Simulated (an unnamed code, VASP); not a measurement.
# Mg47O48 at 2 levels of theory: results, times and hardware

The system is a supercell of composition Mg47O48 with a charge of −2 per cell. A run at the HSE06 level (95 atoms, 1×1×1 shifted k mesh) needed 23 s in the unnamed code, on one NVIDIA GB200 GPU and 8 threads of an Arm Neoverse V2.

Cell: 95 atoms, edges of 9.906, 11.438 and 10.050 Å, angles of 90°, 11.99 Å³ per atom. Single point with forces, populations and analysis of states, computed with the unnamed code. Settings: plane waves to 420 eV with PAW; a 1×1×1 shifted k mesh; no spin polarisation; symmetry off. HSE06 took 23 s on one NVIDIA GB200 GPU and 8 threads of an Arm Neoverse V2. Result: gap 4.69 eV, largest force 0.120 eV/Å.

The cell is the same as above. Single point with forces, stress and fields on a grid, run with VASP 6.6.1. Settings: plane waves to 520 eV with PAW (Mg, O); a 1×1×1 shifted k mesh; no spin polarisation; symmetry off. PBEsol result: largest force 0.017 eV/Å.

A busy host probably lengthened the run of PBEsol.

The HSE06 run was launched with `dft run in.yaml --threads 8 --pin off --max-ram 118750MiB --runs-dir r --events-out ev --progress --plain --backend cuda --devices 0, --max-vram 170GiB`.

Times are wall-clock times, each measured once on a host shared with other jobs, which makes it rough. Other jobs may have used the GPU too. The times of the unnamed code are those of a development build of December 2026. Gaps lie between the cell's highest filled and lowest empty level on the k mesh. Results belong to these settings; their convergence is not shown here.
